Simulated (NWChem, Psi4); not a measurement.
# Timings for C2H2ClSi: MP3 and more

C2H2ClSi (SMILES C#C[SiH-]Cl) has 6 atoms, and is taken here with a charge of −1 and with spin multiplicity 1. A run at the MP3/def2-SVPD level (107 basis functions) needed 18 s in Psi4, on 1 thread of an Intel Xeon Platinum 8175M (Skylake).

Neighbour distances include: Si–Cl 2.31 Å, Si–C 1.86 Å, C–C 1.21 Å, Si–H 1.50 Å. Single points, run with Psi4 1.11. Settings: def2-SVPD (107 functions).

| Method | Energy (hartree) | Correlation energy (hartree) | HOMO–LUMO gap (eV) | Wall time | Hardware | Notes |
| --- | --- | --- | --- | --- | --- | --- |
| HF | −825.04061 | – | 8.81 | 3.6 s | 1 thread, Intel Xeon 6975P-C (Granite Rapids) |  |
| M06-2X | −826.77321 | – | 6.14 | 32 s | 1 thread, Intel Xeon Gold 6455B (Sapphire Rapids) | also forces |
| ωB97M-V | −826.76526 | – | 7.87 | 3.1 min | 1 thread, Intel Xeon Platinum 8488C (Sapphire Rapids) |  |
| ωB97X | −826.80088 | – | 8.59 | 24 s | 1 thread, Intel Xeon Gold 6455B (Sapphire Rapids) | also forces |
| DSD-PBEP86 | −826.03957 | – | – | 26 s | 1 thread, Intel Xeon Platinum 8175M (Skylake) | 12 frozen orbitals; density fitting for correlation |
| MP2 | −825.55074 | −0.51012 | – | 6.0 s | 1 thread, Intel Xeon 6975P-C (Granite Rapids) | 12 frozen orbitals |
| MP3 | −825.58177 | −0.54116 | – | 18 s | 1 thread, Intel Xeon Platinum 8175M (Skylake) | 12 frozen orbitals |

No ratio to HF is drawn for the higher levels, since the runs differ in hardware or settings.

The geometry is the same as above. Single points, run with NWChem 7.3.0. Hardware for each run: 1 thread of an AMD EPYC 9R45 (Zen 5).

| Method | Basis | Energy (hartree) | Notes |
| --- | --- | --- | --- |
| HCTH/407 | 6-311G* (94 functions) | −827.22350 | unrestricted; also forces |
| B3P86 | STO-3G | −820.12399 | DKH3 |

The MP3/def2-SVPD run was launched with `psi4 --qcschema input.json -n 1 --memory 1600MB`.

Times are wall-clock times, each measured once on a shared host, where other jobs can slow it. Results belong to these settings; their convergence is not shown here.
